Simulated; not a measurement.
# What PBE and r²SCAN cost for MnB3C3

The system is a crystal of composition MnB3C3. A run at the r²SCAN level (7 atoms, 12×12×10 k mesh) finished in 1.9 min, on 1 thread of an Arm Neoverse V2. Every run below took under five minutes.

Cell: 7 atoms, space group P-62m, edges of 4.702, 4.702 and 3.038 Å, angles of 90°, 90° and 120°, 8.31 Å³ per atom. Single points with forces, stress and populations, computed with an electronic-structure code. Settings: a 12×12×10 k mesh; spin-polarised. Hardware for each run: 1 thread of an Arm Neoverse V2.
- PBE (plane waves to 420 eV with PAW; also bands on a path, DOS and Bader charges): 3.6 min; no gap, pressure 0.0 GPa, largest force 0.000 eV/Å, net moment 1.73 μB
- r²SCAN (plane waves to 500 eV with PAW): 1.9 min; no gap, pressure −1.2 GPa, largest force 0.089 eV/Å, net moment 1.98 μB

No ratio is drawn from the two times, since the runs differ in settings.

The r²SCAN run was launched with `dft run input.yaml --threads 1 --pin off --max-ram 2560MiB --backend cpu --events-out ev --progress --plain --runs-dir out`.

Times are wall-clock times, each measured once on a host shared with other jobs, which makes it rough. The program was a development build of December 2026, and later builds may differ in speed. With spin, its times can include a search for a lower state. Some runs may not have reached the lowest state. The results hold for the settings shown, and need not be converged.
